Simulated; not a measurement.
# Ti2Cd: results and run times by method

The system is a crystal of composition Ti2Cd. A run at the r²SCAN level (3 atoms, 12×12×6 k mesh) finished in 17 s, on 1 thread of an Arm Neoverse V1.

Starting cell: 3 atoms, space group P-3m1, edges of 3.010, 3.010 and 7.182 Å, angles of 90°, 90° and 120°, 18.79 Å³ per atom. Relaxation of cell and atoms, computed with an electronic-structure code. Settings: plane waves to 420 eV with PAW; a 12×12×6 k mesh; no spin polarisation. PBE took 35 s on 1 thread of an Arm Neoverse V1. Result: relaxed volume 18.81 Å³/atom, no gap.

Another cell: 3 atoms, space group P-3m1, edges of 3.014, 3.014 and 7.173 Å, angles of 90°, 90° and 120°, 18.81 Å³ per atom. Single point with forces and stress, run with an electronic-structure code. Settings: plane waves to 500 eV with PAW; a 12×12×6 k mesh; no spin polarisation. r²SCAN took 17 s on 1 thread of an Arm Neoverse V1. Result: no gap, pressure −1.6 GPa, largest force 0.035 eV/Å.

The r²SCAN run was launched with `dft run input.yaml --threads 1 --pin off --max-ram 2560MiB --backend cpu --events-out ev --progress --plain --runs-dir out`.

Each time is the wall time of a single run on a shared host, where other jobs can slow it. The times of the program are those of a development build of December 2026. Results belong to these settings; their convergence is not shown here.
